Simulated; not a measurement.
# Sn2H6Se: results and run times by method

Sn2H6Se has 9 atoms, and is taken here with a charge of +1 and with spin multiplicity 2. A run at the PBE0-D4/def2-TZVP level (184 basis functions) needed 7.0 s, on 4 threads of an Arm Neoverse V2, building on an earlier run.

Neighbour distances: Sn–Se 2.55 Å, Sn–H 1.71 to 1.72 Å. Single points, computed with an electronic-structure code. Settings: def2-TZVP (184 functions); unrestricted; no search from other starts; core potential; started from an earlier run. Each run used 4 threads of an Arm Neoverse V2.

| Method | Energy (hartree) | Wall time |
| --- | --- | --- |
| PBE-D4 | −2833.08595 | 3.6 s |
| r²SCAN-D4 | −2833.60788 | 8.5 s |
| PBE0-D4 | −2833.18721 | 7.0 s |

No ratio to PBE-D4 is drawn for r²SCAN-D4 or PBE0-D4, because of a start from an earlier run.

The PBE0-D4 run was launched with `dft run in.yaml --threads 4 --pin off --events-out ev --progress --plain --max-ram 3916MiB`.

Each time is the wall time of a single run on a host shared with other jobs, which makes it rough. The times of the program are those of a development build of December 2026. Results belong to these settings; their convergence is not shown here.
